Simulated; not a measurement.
The cost of calculations on In2Ga2

In2Ga2 has 4 atoms, and is taken here as neutral and with spin multiplicity 1. A run at the CCSD(T)/def2-TZVPP level (196 basis functions) finished in 7.4 min, on 4 threads of an Arm Neoverse V2, building on an earlier run.

Neighbour distances: In–In 3.50 Å, In–Ga 2.60 to 2.82 Å. Single points, computed with an electronic-structure code. Settings: no search from other starts; core potential; started from an earlier run. Hardware for each run: 4 threads of an Arm Neoverse V2.

Method     Basis                       Energy (hartree)  Correlation energy (hartree)  HOMO–LUMO gap (eV)  Wall time  Notes
PBE-D4     def2-TZVP (196 functions)   −4229.45842       –                             –                   2.1 s
r²SCAN-D4  def2-TZVP (196 functions)   −4230.12683       –                             0.11                6.0 s
PBE0-D4    def2-TZVP (196 functions)   −4229.50821       –                             1.09                7.0 s      also forces
ωB97X-V    def2-TZVP (196 functions)   −4229.56101       –                             4.30                33 s
PBE-QIDH   def2-TZVP (196 functions)   −4228.40152       –                             –                   8.5 s      26 frozen orbitals
MP2        def2-TZVP (196 functions)   −4225.92165       −1.02298                      –                   11 s       26 frozen orbitals
CCSD(T)    def2-TZVPP (196 functions)  −4225.92804       −1.02937                      –                   7.4 min    26 frozen orbitals

No ratio to PBE-D4/def2-TZVP is drawn for the higher levels, because of different settings or a start from an earlier run. The T1 diagnostic reaches 0.067, so coupled cluster is less dependable here than usual.

The CCSD(T)/def2-TZVPP run was launched with:
    dft run in.yaml --threads 4 --pin off --events-out ev --progress --plain --max-ram 4787MiB

Each time is the wall time of a single run on a host shared with other jobs, which makes it rough. The program was a development build of December 2026, and later builds may differ in speed. Results belong to these settings; their convergence is not shown here.
